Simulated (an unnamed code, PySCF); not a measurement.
# C5H11N at 13 levels of theory: results, times and hardware

C5H11N (SMILES NC1CCCC1) has 17 atoms, and is taken here as neutral and with spin multiplicity 1. A run at the CCSD(T)/def2-TZVPP level (340 basis functions) finished in 19 s in the unnamed code, on one NVIDIA H100 GPU and 2 threads of an AMD EPYC 7R13 (Zen 3).

Neighbour distances: C–N 1.45 Å, C–C 1.52 to 1.55 Å, N–H 1.01 Å, C–H 1.09 to 1.10 Å. Single points, run with the unnamed code. Each run used one NVIDIA H100 GPU and 2 threads of an AMD EPYC 7R13 (Zen 3).

| Method | Basis | Energy (hartree) | Correlation energy (hartree) | HOMO–LUMO gap (eV) | Dipole (D) | Wall time | Notes |
| --- | --- | --- | --- | --- | --- | --- | --- |
| LDA | def2-TZVPP (340 functions) | −249.69200 | – | 5.46 | – | 3.5 s |  |
| revPBE-D4 | def2-TZVPP (340 functions) | −251.96299 | – | 5.53 | – | 3.1 s |  |
| B97M-V | def2-TZVPP (340 functions) | −251.99810 | – | 6.13 | – | 6.5 s |  |
| r²SCAN-D4 | def2-TZVPP (340 functions) | −251.84761 | – | 6.52 | 1.18 | 3.1 s | also forces |
| HSE06-D4 | def2-TZVPP (340 functions) | −251.69141 | – | 6.99 | – | 5.0 s |  |
| PBE0-D4 | def2-TZVPP (340 functions) | −251.70766 | – | 7.76 | – | 6.0 s |  |
| ωB97X-V | def2-TZVPP (340 functions) | −251.93382 | – | 12.08 | – | 7.0 s |  |
| B2PLYP | def2-TZVPP (340 functions) | −251.76496 | – | – | – | 6.0 s | 6 frozen orbitals |
| MP2 | def2-QZVPP (672 functions) | −251.43985 | −1.14432 | – | – | 8.5 s | 6 frozen orbitals |
| RPA@PBE | def2-TZVPP (340 functions) | −252.00191 | −1.77284 | – | – | 7.0 s | 6 frozen orbitals |
| CCSD(T) | def2-TZVPP (340 functions) | −251.45980 | −1.17599 | – | – | 19 s | 6 frozen orbitals |

No ratio to LDA/def2-TZVPP is drawn for the higher levels, because of different settings or a GPU on a shared host.

Another geometry was used too. Neighbour distances: C–N 1.44 Å, C–C 1.53 to 1.55 Å, N–H 1.02 Å, C–H 1.10 to 1.11 Å. NMR calculations, run with PySCF 2.14.0 (with in-house routines). Settings: pcSseg-1 (157 functions); density fitting.

| Method | Mean C shielding (ppm) | Mean H shielding (ppm) | HOMO–LUMO gap (eV) |
| --- | --- | --- | --- |
| PBE | 140.9 | 29.84 | 5.65 |
| WP04 | 133.5 | 30.29 | 7.58 |

The CCSD(T)/def2-TZVPP run was launched with `dft run in.yaml --threads 2 --pin off --events-out ev --progress --plain --max-ram 32768MiB --backend cuda --devices 0, --max-vram 18GiB`.

Times are wall-clock times, each measured once on a host shared with other jobs, which makes it rough. Other jobs may have used the GPU too. The times of the unnamed code are those of a development build of December 2026. Unless noted, its times include a search for a lower state from other starts. The results hold for the settings shown, and need not be converged.
